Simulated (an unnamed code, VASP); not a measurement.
LaGaO3 at 4 levels of theory: results, times and hardware

The system is a crystal of composition LaGaO3. A run at the HSE06 level (10 atoms, 4×4×4 k mesh) needed 70 s in the unnamed code, on one NVIDIA H100 GPU and 2 threads of an AMD EPYC 7R13 (Zen 3).

Cell: 10 atoms, space group R-3c, edges of 5.477 Å, angles of 60.6°, 11.79 Å³ per atom. Single points with forces, stress and bands on a path, run with the unnamed code. Settings: no spin polarisation.

Method  Basis        k mesh  Gap (eV)  Pressure (GPa)  Largest force (eV/Å)  Wall time  Hardware                                            Notes
PBE     PAW, 420 eV  6×6×6   3.71      5.0             0.122                 8.5 s      2 threads, AMD EPYC 7R13 (Zen 3)
r²SCAN  PAW, 500 eV  6×6×6   4.44      0.0             0.000                 11 s       2 threads, AMD EPYC 7R13 (Zen 3)
HSE06   PAW, 420 eV  4×4×4   5.49      −1.1            0.085                 70 s       1 × NVIDIA H100 + 2 threads, AMD EPYC 7R13 (Zen 3)  also fields on a grid
PBE0    PAW, 420 eV  4×4×4   6.23      −1.0            0.075                 1.7 min    1 × NVIDIA H100 + 2 threads, AMD EPYC 7R13 (Zen 3)

No ratio to PBE is drawn for r²SCAN, HSE06 or PBE0, since the runs differ in hardware or settings.

Starting cell: 10 atoms, space group R-3c, edges of 5.567 Å, angles of 60.5°, 12.33 Å³ per atom. Relaxation of cell and atoms, run with VASP 6.6.1. Settings: plane waves to 600 eV with PAW (Ga_d, La, O); a 5×5×5 k mesh; no spin polarisation. r²SCAN result: relaxed volume 11.82 Å³/atom, gap 4.41 eV.

r²SCAN includes a first step with PBE.

Each step of the r²SCAN (VASP) run was launched with:
    mpirun -np 1 vasp_std > vasp.out

Each time is the wall time of a single run on a host shared with other jobs, which makes it rough. Other jobs may have used the GPU too. The unnamed code was a development build of December 2026, and later builds may differ in speed. Gaps are read on the k mesh, which can miss the band edges. Results belong to these settings; their convergence is not shown here.
